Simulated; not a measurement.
# What PBE and B3LYP cost for SnPH7O

SnPH7O has 10 atoms, and is taken here as neutral and with spin multiplicity 1. A geometry optimisation at the B3LYP-D4/def2-SVP level (93 basis functions) needed 6.8 s, on 2 threads of an AMD EPYC 9R45 (Zen 5).

Neighbour distances at the start: Sn–P 2.48 Å, Sn–H 1.72 to 1.73 Å, P–H 1.43 Å, O–H 0.97 to 0.99 Å. No bond of normal length joins SnPH5 and H2O, which come within 2.62 Å. Geometry optimisation, run with an electronic-structure code. Settings: def2-SVP (93 functions); core potential. B3LYP-D4 took 6.8 s on 2 threads of an AMD EPYC 9R45 (Zen 5). Result: energy −634.99353 hartree, dipole 1.68 D.

Neighbour distances at the start: Sn–P 2.48 Å, Sn–H 1.73 to 1.74 Å, P–H 1.44 Å, O–H 0.98 to 0.99 Å. No bond of normal length joins SnPH5 and H2O, which come within 2.62 Å. Geometry optimisation, computed with an electronic-structure code. Settings: def2-SVP (93 functions); core potential. PBE took 11 s on 2 threads of an Arm Neoverse V1. Result: energy −634.62488 hartree, dipole 1.60 D.

The B3LYP-D4 run was launched with `dft run input.yaml --threads 2 --pin off --max-ram 3072MiB --backend cpu --events-out ev --progress --plain --runs-dir out`.

Each time is the wall time of a single run on a shared host, where other jobs can slow it. The program was a development build of December 2026, and later builds may differ in speed. Unless noted, its times include a search for a lower state from other starts. Results belong to these settings; their convergence is not shown here.
